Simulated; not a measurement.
The cost of calculations on Sn10H16O4

Sn10H16O4 has 30 atoms, and is taken here as neutral and with spin multiplicity 1. A run at the RPA@PBE/def2-SVP level (396 basis functions) took 9.5 s, on one NVIDIA H100 GPU and 2 threads of an AMD EPYC 7R13 (Zen 3), building on an earlier run.

Neighbour distances: Sn–Sn 2.83 to 2.92 Å, Sn–O 2.04 to 2.49 Å, Sn–H 1.73 to 1.76 Å, O–H 0.98 Å. Single points, computed with an electronic-structure code. Settings: no search from other starts; core potential; started from an earlier run. Each run used one NVIDIA H100 GPU and 2 threads of an AMD EPYC 7R13 (Zen 3).

Method     Basis                      Energy (hartree)  Correlation energy (hartree)  HOMO–LUMO gap (eV)  Wall time  Notes
PBE-D4     def2-SVP (396 functions)   −2453.16662       –                             2.12                3.4 s
r²SCAN-D4  def2-TZVP (720 functions)  −2454.60788       –                             2.35                5.5 s      density fitting
HF         def2-TZVP (720 functions)  −2442.58688       –                             7.54                3.8 s      density fitting
PBE0-D4    def2-SVP (396 functions)   −2453.25188       –                             3.43                6.5 s
MP2        def2-SVP (396 functions)   −2444.01432       −1.88552                      –                   6.5 s      44 frozen orbitals
RPA@PBE    def2-SVP (396 functions)   −2445.02137       −3.14251                      –                   9.5 s      44 frozen orbitals

No ratio to PBE-D4/def2-SVP is drawn for the higher levels, because of different settings or a start from an earlier run.

The RPA@PBE/def2-SVP run was launched with:
    dft run in.yaml --threads 2 --pin off --events-out ev --progress --plain --max-ram 22528MiB --backend cuda --devices 0, --max-vram 18GiB

Times are wall-clock times, each measured once on a shared host, where other jobs can slow it. Other jobs may have used the GPU too. The program was a development build of December 2026, and later builds may differ in speed. Results belong to these settings; their convergence is not shown here.
